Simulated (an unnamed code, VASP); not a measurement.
# EuS: results and run times by method

The system is a crystal of composition EuS. A relaxation of cell and atoms at the B3LYP level (2 atoms, 4×4×4 k mesh) needed 82 min in VASP, with 4 MPI ranks on an AMD EPYC 7R43 (Zen 3).

Starting cell: 2 atoms, space group Fm-3m, edges of 4.212 Å, angles of 60°, 26.42 Å³ per atom. Relaxations of cell and atoms, computed with VASP 6.6.1. Further output: populations. Settings: spin-polarised.

| Method | Basis | k mesh | Relaxed volume (Å³/atom) | Gap (eV) | Net moment (μB) | Wall time | Hardware |
| --- | --- | --- | --- | --- | --- | --- | --- |
| PBE-D4 | PAW (Eu, S), 600 eV | 6×6×6 | 23.92 | none | 6.92 | 9.9 min | 1 MPI rank, Intel Xeon Platinum 8259CL (Cascade Lake) |
| r²SCAN-D4 | PAW (Eu, S), 800 eV | 6×6×6 | 24.80 | none | 6.96 | 25 min | 1 MPI rank, AMD EPYC 9R45 (Zen 5) |
| B3LYP | PAW (Eu, S), 600 eV | 4×4×4 | 27.66 | 1.16 | 7.00 | 82 min | 4 MPI ranks, AMD EPYC 7R43 (Zen 3) |
| PBE0 | PAW (Eu, S), 600 eV | 4×4×4 | 26.49 | 1.24 | 7.00 | 39 min | 4 MPI ranks, Intel Xeon 6975P-C (Granite Rapids) |

No ratio to PBE-D4 is drawn for r²SCAN-D4, B3LYP or PBE0, since the runs differ in hardware and settings. The times of r²SCAN-D4, B3LYP and PBE0 include a first relaxation with PBE, which took 12 min, 18 min and 8.1 min.

The cell is the same as at the start above. Single points with forces and stress, computed with the unnamed code. Settings: spin-polarised.

| Method | Basis | k mesh | Gap (eV) | Pressure (GPa) | Net moment (μB) | Hardware | Notes |
| --- | --- | --- | --- | --- | --- | --- | --- |
| PBE | PAW, 420 eV | 4×4×4 | none | −2.6 | 6.92 | 1 thread, Intel Xeon at 2.7 GHz | also populations |
| r²SCAN | PAW, 500 eV | 8×8×8 | none | −2.1 | 6.99 | 2 threads, Intel Xeon Platinum 8488C (Sapphire Rapids) | also bands on a path |
| HF | PAW, 420 eV | 4×4×4 | 8.54 | 9.3 | 7.00 | 2 threads, Arm Neoverse V1 | also bands on a path and fields on a grid |
| PBE0 | PAW, 420 eV | 4×4×4 | 1.40 | 0.5 | 7.00 | 2 threads, Arm Neoverse V1 | also bands on a path and fields on a grid |
| PBE0 | PAW, 420 eV | 6×6×6 | 1.37 | 0.4 | 7.00 | 1 × NVIDIA H100 + 2 threads, AMD EPYC 7R13 (Zen 3) |  |

No ratio to PBE is drawn for r²SCAN, PBE0 (CPU) or PBE0 (GPU), since the runs differ in hardware and settings.

Each step of the B3LYP run was launched with `mpirun -np 4 vasp_std > vasp.out`.

Times are wall-clock times, each measured once on a shared host, where other jobs can slow it. Gaps are read on the k mesh, which can miss the band edges. The 4×4×4 mesh is coarse, and a denser one would cost more. Some runs may not have reached the lowest state. Results belong to these settings; their convergence is not shown here.
